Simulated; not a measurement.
# What HF and r²SCAN cost for C4H8F2S

C4H8F2S (SMILES CCSCC(F)F) has 15 atoms, and is taken here as neutral and with spin multiplicity 1. A run at the r²SCAN-D4/def2-SVP level (142 basis functions) took 1.6 s, on 4 threads of an Arm Neoverse V2.

Neighbour distances: C–S 1.82 to 1.83 Å, C–F 1.36 Å, C–C 1.52 Å, C–H 1.09 to 1.10 Å. Single points, run with an electronic-structure code. Hardware for each run: 4 threads of an Arm Neoverse V2.
- r²SCAN-D4 (def2-SVP, 142 functions; no search from other starts): 1.6 s; energy −754.51713 hartree
- HF (STO-3G, 47 functions): 0.16 s; energy −743.54352 hartree

No cost ratio is given, since the runs differ in settings.

The r²SCAN-D4/def2-SVP run was launched with `dft run input.yaml --threads 4 --pin off --max-ram 7830MiB --events-out events.jsonl --progress --plain --runs-dir runs`.

Each time is the wall time of a single run on a shared host, where other jobs can slow it. The program was a development build of December 2026, and later builds may differ in speed. Unless noted, its times include a search for a lower state from other starts. The results hold for the settings shown, and need not be converged.
